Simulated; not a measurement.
# The cost of calculations on BSnPH4

BSnPH4 (SMILES [BH3-][PH+]=[Sn]) has 7 atoms, and is taken here as neutral and with spin multiplicity 3, which need not be its ground state. A run at the r²SCAN-D4/def2-SVP level (78 basis functions) finished in 6.3 s, on 1 thread of an Arm Neoverse V2. Every run below took under ten seconds.

Neighbour distances: Sn–P 2.46 Å, B–P 1.94 Å, P–H 1.40 Å, B–H 1.18 to 1.21 Å. Single points, run with an electronic-structure code. Settings: unrestricted. Each run used 1 thread of an Arm Neoverse V2.

| Method | Basis | Energy (hartree) | Wall time | Notes |
| --- | --- | --- | --- | --- |
| r²SCAN-D4 | def2-SVP (78 functions) | −582.74295 | 6.3 s | no search from other starts; core potential |
| HF | STO-3G (45 functions) | −6326.83500 | 3.3 s |  |

No ratio is drawn from the two times, since the runs differ in settings.

The r²SCAN-D4/def2-SVP run was launched with `dft run input.yaml --threads 1 --pin off --max-ram 2610MiB --events-out events.jsonl --progress --plain --runs-dir runs`.

Each time is the wall time of a single run on a host shared with other jobs, which makes it rough. The program was a development build of December 2026, and later builds may differ in speed. Unless noted, its times include a search for a lower state from other starts. Results belong to these settings; their convergence is not shown here.
